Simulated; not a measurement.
# Timings for Al3Cl: PBE and r²SCAN

The system is a crystal of composition Al3Cl. A run at the r²SCAN level (8 atoms, 9×9×6 k mesh) took 30 s, on 1 thread of an Arm Neoverse V2. Every run below took under a minute.

Starting cell: 8 atoms, space group P6_3/mmc, edges of 5.655, 5.655 and 4.563 Å, angles of 90°, 90° and 120°, 15.80 Å³ per atom. Relaxation of cell and atoms, run with an electronic-structure code. Settings: plane waves to 420 eV with PAW; a 3×3×4 k mesh; no spin polarisation. PBE took 4.5 s on 1 thread of an AMD EPYC 9R45 (Zen 5). Result: relaxed volume 20.44 Å³/atom, no gap.

Another cell: 8 atoms, space group P6_3/mmc, edges of 6.355, 6.355 and 5.623 Å, angles of 90°, 90° and 120°, 24.58 Å³ per atom. Single point with forces, stress and populations, run with an electronic-structure code. Settings: plane waves to 500 eV with PAW; a 9×9×6 k mesh; no spin polarisation. r²SCAN took 30 s on 1 thread of an Arm Neoverse V2. Result: no gap, pressure −4.5 GPa, largest force 0.165 eV/Å.

The r²SCAN run was launched with `dft run input.yaml --threads 1 --pin off --max-ram 2560MiB --backend cpu --events-out ev --progress --plain --runs-dir out`.

Each time is the wall time of a single run on a shared host, where other jobs can slow it. The program was a development build of December 2026, and later builds may differ in speed. The results hold for the settings shown, and need not be converged.
